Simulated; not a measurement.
# The cost of calculations on C3H2SZn

C3H2SZn (SMILES S=c1c[c]1[ZnH]) has 7 atoms, and is taken here as neutral and with spin multiplicity 1. A run at the CCSD(T)/def2-SVP level (101 basis functions) took 20 s, on 2 threads of an Intel Xeon at 2.5 GHz (Skylake/Cascade Lake).

Neighbour distances include: Zn–C 1.94 Å, C–S 1.62 Å, C–C 1.35 to 1.45 Å, Zn–H 1.53 Å. Single points, computed with an electronic-structure code. Hardware for each run: 2 threads of an Intel Xeon at 2.5 GHz (Skylake/Cascade Lake).

| Method | Basis | Energy (hartree) | Correlation energy (hartree) | Wall time | Notes |
| --- | --- | --- | --- | --- | --- |
| MP2 | def2-TZVPP (227 functions) | −2291.50229 | −1.45187 | 13 s | 13 frozen orbitals |
| CCSD(T) | def2-SVP (101 functions) | −2290.44246 | −0.90404 | 20 s | 13 frozen orbitals |

No cost ratio is given, since the runs differ in settings.

Another geometry was used too. Neighbour distances include: Zn–C 1.97 Å, C–S 1.60 Å, C–C 1.35 to 1.46 Å, Zn–H 1.50 Å. Single point, run with an electronic-structure code. Settings: def2-SVP (101 functions); no search from other starts. r²SCAN-D4 took 3.3 s on 2 threads of an Intel Xeon at 2.5 GHz (Skylake/Cascade Lake). Result: energy −2292.42684 hartree, HOMO–LUMO gap 2.17 eV.

The CCSD(T)/def2-SVP run was launched with `dft run input.yaml --threads 2 --pin off --max-ram 4350MiB --events-out events.jsonl --progress --plain --runs-dir runs`.

Each time is the wall time of a single run on a host shared with other jobs, which makes it rough. The times of the program are those of a development build of December 2026. Unless noted, its times include a search for a lower state from other starts. The results hold for the settings shown, and need not be converged.
